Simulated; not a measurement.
# BSiH4SCl at 11 levels of theory: results, times and hardware

BSiH4SCl (SMILES S[SiH2]BCl) has 8 atoms, and is taken here as neutral and with spin multiplicity 1. A run at the CCSD(T)/def2-TZVPP level (213 basis functions) finished in 52 s, on 2 threads of an AMD EPYC 9R14 (Zen 4). Every run below took under a minute.

Neighbour distances include: Si–S 2.15 Å, B–Cl 1.74 Å, B–Si 2.01 Å, S–H 1.34 Å. Single points, run with an electronic-structure code. Each run used 2 threads of an AMD EPYC 9R14 (Zen 4).

| Method | Basis | Energy (hartree) | Correlation energy (hartree) | HOMO–LUMO gap (eV) | Dipole (D) | Wall time | Notes |
| --- | --- | --- | --- | --- | --- | --- | --- |
| LDA | def2-TZVPP (213 functions) | −1170.89217 | – | 2.73 | – | 1.2 s |  |
| BLYP-D4 | def2-TZVPP (213 functions) | −1175.21331 | – | 2.92 | – | 1.9 s |  |
| B97M-V | def2-TZVPP (213 functions) | −1174.94452 | – | 3.43 | – | 7.5 s |  |
| r²SCAN-D4 | def2-TZVPP (213 functions) | −1175.12548 | – | 3.37 | 0.71 | 4.4 s | also forces |
| CAM-B3LYP-D4 | def2-TZVPP (213 functions) | −1175.24150 | – | 7.37 | – | 3.6 s |  |
| HSE06-D4 | def2-TZVPP (213 functions) | −1174.75826 | – | 4.16 | – | 3.2 s |  |
| PBE0-D4 | def2-TZVPP (213 functions) | −1174.78247 | – | 4.94 | – | 2.7 s |  |
| PBE-QIDH | def2-TZVPP (213 functions) | −1174.51741 | – | – | – | 5.0 s | 16 frozen orbitals |
| MP2 | def2-QZVPP (387 functions) | −1173.74163 | −0.63833 | – | – | 14 s | 16 frozen orbitals |
| RPA@PBE | def2-TZVPP (213 functions) | −1174.06129 | −1.04638 | – | – | 4.0 s | 16 frozen orbitals |
| CCSD(T) | def2-TZVPP (213 functions) | −1173.74615 | −0.67669 | – | – | 52 s | 16 frozen orbitals |

With matching settings and hardware, PBE-QIDH/def2-TZVPP took about 4.0 times as long as LDA/def2-TZVPP, RPA@PBE/def2-TZVPP about 3.2 times and CCSD(T)/def2-TZVPP about 41 times. No ratio to LDA/def2-TZVPP is drawn for r²SCAN-D4/def2-TZVPP or MP2/def2-QZVPP, since the runs differ in settings.

The CCSD(T)/def2-TZVPP run was launched with `dft run in.yaml --threads 2 --pin off --events-out ev --progress --plain --max-ram 4352MiB`.

Each time is the wall time of a single run on a shared host, where other jobs can slow it. The program was a development build of December 2026, and later builds may differ in speed. Unless noted, its times include a search for a lower state from other starts. Results belong to these settings; their convergence is not shown here.
